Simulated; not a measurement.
# Timings for TiBrCl3: PBE, PBE0 and more

TiBrCl3 has 5 atoms, and is taken here as neutral and with spin multiplicity 3, which need not be its ground state. A run at the PBE0-D4/def2-TZVP level (204 basis functions) took 39 s, on 4 threads of an Arm Neoverse V2.

Neighbour distances: Ti–Br 2.33 Å, Ti–Cl 2.17 Å. Single points, computed with an electronic-structure code. Settings: def2-TZVP (204 functions); unrestricted; no search from other starts. Each run used 4 threads of an Arm Neoverse V2.

| Method | Energy (hartree) | Wall time | Notes |
| --- | --- | --- | --- |
| PBE-D4 | −4803.26860 | 12 s | started from an earlier run |
| r²SCAN-D4 | −4804.29657 | 34 s | started from an earlier run |
| PBE0-D4 | −4803.46763 | 39 s |  |

No ratio to PBE-D4 is drawn for r²SCAN-D4 or PBE0-D4, because of different settings or a start from an earlier run.

The PBE0-D4 run was launched with `dft run in.yaml --threads 4 --pin off --events-out ev --progress --plain --max-ram 4787MiB`.

Times are wall-clock times, each measured once on a host shared with other jobs, which makes it rough. The program was a development build of December 2026, and later builds may differ in speed. Results belong to these settings; their convergence is not shown here.
